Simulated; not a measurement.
What r²SCAN and CCSD(T) cost for GaSiNH3

GaSiNH3 (SMILES [SiH2][NH][Ga]) has 6 atoms, and is taken here as neutral and with spin multiplicity 2. A run at the CCSD(T)/def2-SVP level (79 basis functions) needed 29 s, on 1 thread of an AMD EPYC (Zen 3).

Neighbour distances: Ga–N 1.94 Å, Si–N 1.76 Å, Si–H 1.52 Å, N–H 1.03 Å. Single points, run with an electronic-structure code. Settings: unrestricted. Each run used 1 thread of an AMD EPYC (Zen 3).

Method   Basis                       Energy (hartree)  Correlation energy (hartree)  Dipole (D)  Wall time  Notes
PBE0     def2-TZVPD (161 functions)  −2270.48157       –                             1.57        31 s       also forces
MP2      def2-TZVPP (163 functions)  −2268.93160       −0.51867                      –           28 s       15 frozen orbitals
CCSD(T)  def2-SVP (79 functions)     −2268.47530       −0.48386                      –           29 s       15 frozen orbitals

No ratio to PBE0/def2-TZVPD is drawn for MP2/def2-TZVPP or CCSD(T)/def2-SVP, since the runs differ in settings.

Another geometry was used too. Neighbour distances: Ga–N 1.92 Å, Si–N 1.73 Å, Si–H 1.47 to 1.48 Å, N–H 1.01 Å. Single point, computed with an electronic-structure code. Settings: def2-SVP (79 functions); unrestricted; no search from other starts. r²SCAN-D4 took 8.7 s on 1 thread of an AMD EPYC (Zen 3). Result: energy −2270.44103 hartree.

The CCSD(T)/def2-SVP run was launched with:
    dft run input.yaml --threads 1 --pin off --max-ram 2610MiB --events-out events.jsonl --progress --plain --runs-dir runs

Each time is the wall time of a single run on a shared host, where other jobs can slow it. The times of the program are those of a development build of December 2026. Unless noted, its times include a search for a lower state from other starts. The results hold for the settings shown, and need not be converged.
